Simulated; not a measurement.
What PBE and r²SCAN cost for In5As5

The system is an interface cell of composition In5As5. A relaxation of the atoms and part of the cell at the r²SCAN level (10 atoms, 9×9×2 k mesh) finished in 58 s, on 4 threads of an Intel Xeon 6975P-C (Granite Rapids). Every run below took under a minute.

Starting cell: 10 atoms, edges of 4.319, 4.319 and 17.632 Å, angles of 90°, 90° and 120°. Relaxation of the atoms and part of the cell, run with an electronic-structure code. Further output: fields on a grid. Settings: plane waves to 500 eV with PAW (an earlier set); a 9×9×2 k mesh; no spin polarisation. r²SCAN took 58 s on 4 threads of an Intel Xeon 6975P-C (Granite Rapids). Result: gap 0.10 eV.

Another structure of this composition, at the start: 10 atoms, edges of 4.375, 4.375 and 17.859 Å, angles of 90°, 90° and 120°. Relaxation of the atoms and part of the cell, computed with an electronic-structure code. Further output: fields on a grid. Settings: plane waves to 420 eV with PAW (an earlier set); a 9×9×2 k mesh; no spin polarisation. PBE took 32 s on 4 threads of an Intel Xeon 6975P-C (Granite Rapids). Result: no gap.

The r²SCAN run was launched with:
    dft run input.yaml --threads 4 --pin off --max-ram 10240MiB --backend cpu --events-out ev --progress --plain --runs-dir out

Each time is the wall time of a single run on a host shared with other jobs, which makes it rough. The program was a development build of December 2026, and later builds may differ in speed. Gaps lie between the cell's highest filled and lowest empty level on the k mesh. Results belong to these settings; their convergence is not shown here.
